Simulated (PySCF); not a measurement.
# RaN6H18 at 4 levels of theory: results, times and hardware

RaN6H18 has 25 atoms, and is taken here with a charge of +2 and with spin multiplicity 1. A run at the TPSSh level (214 basis functions) finished in 37 s in PySCF, on 4 threads of an Arm Neoverse V1, building on an earlier run. Every run below took under a minute.

Neighbour distances: Ra–N 3.05 Å, N–H 1.03 Å. Single points with forces, computed with PySCF 2.14.0. Settings: Ra CRENBL with ECP78, N def2-SVP, H def2-SVP (214 functions); density fitting; started from an earlier run. Each run used 4 threads of an Arm Neoverse V1.
- BP86: 19 s; energy −362.94187 hartree, HOMO–LUMO gap 6.39 eV
- PBE: 19 s; energy −362.46604 hartree, HOMO–LUMO gap 6.06 eV
- TPSS: 32 s; energy −362.93150 hartree, HOMO–LUMO gap 6.45 eV
- TPSSh: 37 s; energy −362.90053 hartree, HOMO–LUMO gap 7.34 eV

No ratio to PBE is drawn for TPSS or TPSSh, because of a start from an earlier run.

The TPSSh run was launched with `OMP_NUM_THREADS=4 python run.py`.

Each time is the wall time of a single run on a shared host, where other jobs can slow it. Results belong to these settings; their convergence is not shown here.
